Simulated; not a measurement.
MnGa31P32 at 2 levels of theory: results, times and hardware

The system is a supercell of composition MnGa31P32 with a charge of −1 per cell. A run at the HSE06 level (64 atoms, 1×1×1 shifted k mesh) took 4.7 min, on one NVIDIA GB300 GPU and 8 threads of an Arm Neoverse V2. Every run below took under five minutes.

Cell: 64 atoms, edges of 10.877 Å, angles of 90°, 20.11 Å³ per atom. Single points with forces, populations and analysis of states, computed with an electronic-structure code. Settings: a 1×1×1 shifted k mesh; spin-polarised; symmetry off. Each one ran with one NVIDIA GB300 GPU and 8 threads of an Arm Neoverse V2.

Method  Basis        Gap (eV)  Largest force (eV/Å)  Net moment (μB)  Wall time
r²SCAN  PAW, 500 eV  1.75      0.467                 5.00             12 s
HSE06   PAW, 420 eV  –         0.271                 –                4.7 min

No ratio is drawn from the two times, since the runs differ in settings. At one k point in this cell, the results of HSE06 may be off.

The HSE06 run was launched with:
    dft run in.yaml --threads 8 --pin off --max-ram 118750MiB --runs-dir r --events-out ev --progress --plain --backend cuda --devices 0,

Times are wall-clock times, each measured once on a host shared with other jobs, which makes it rough. Other jobs may have used the GPU too. The times of the program are those of a development build of December 2026. With spin, its times can include a search for a lower state. Gaps lie between the cell's highest filled and lowest empty level on the k mesh. The results hold for the settings shown, and need not be converged.
